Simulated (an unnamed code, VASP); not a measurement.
# What LDA and r²SCAN cost for YSi2

The system is a crystal of composition YSi2. A run at the r²SCAN level (3 atoms, 14×14×14 k mesh) took 18 s in the unnamed code, on 2 threads of an Arm Neoverse V2.

Cell: 3 atoms, space group I4/mmm, edges of 5.526 Å, angles of 144.2°, 144.2° and 51.5°, 19.10 Å³ per atom. Single points with forces, stress and populations, computed with the unnamed code. Settings: a 14×14×14 k mesh; no spin polarisation. Each one ran with 2 threads of an Arm Neoverse V2.
- LDA (plane waves to 420 eV with PAW): 5.7 s; no gap, pressure −4.7 GPa, largest force 0.021 eV/Å
- PBEsol (plane waves to 420 eV with PAW): 5.7 s; no gap, pressure −2.8 GPa, largest force 0.008 eV/Å
- r²SCAN (plane waves to 500 eV with PAW; also fields on a grid): 18 s; no gap, pressure −0.2 GPa, largest force 0.138 eV/Å

No ratio to LDA is drawn for r²SCAN, since the runs differ in settings.

Starting cell: 3 atoms, space group I4/mmm, edges of 3.475, 3.475 and 5.275 Å, angles of 70.8°, 70.8° and 90°, 18.78 Å³ per atom. Relaxation of cell and atoms, computed with VASP 6.6.1. Settings: plane waves to 600 eV with PAW (Si, Y_sv); a 9×9×9 k mesh; no spin polarisation; r²SCAN with 1 MPI rank on an Intel Xeon 6975P-C (Granite Rapids). Result: relaxed volume 19.08 Å³/atom, no gap.

The r²SCAN (unnamed code) run was launched with `dft run input.yaml --threads 2 --pin off --max-ram 2662MiB --backend cpu --events-out ev --progress --plain --runs-dir out`.

Each time is the wall time of a single run on a shared host, where other jobs can slow it. The times of the unnamed code are those of a development build of December 2026. Results belong to these settings; their convergence is not shown here.
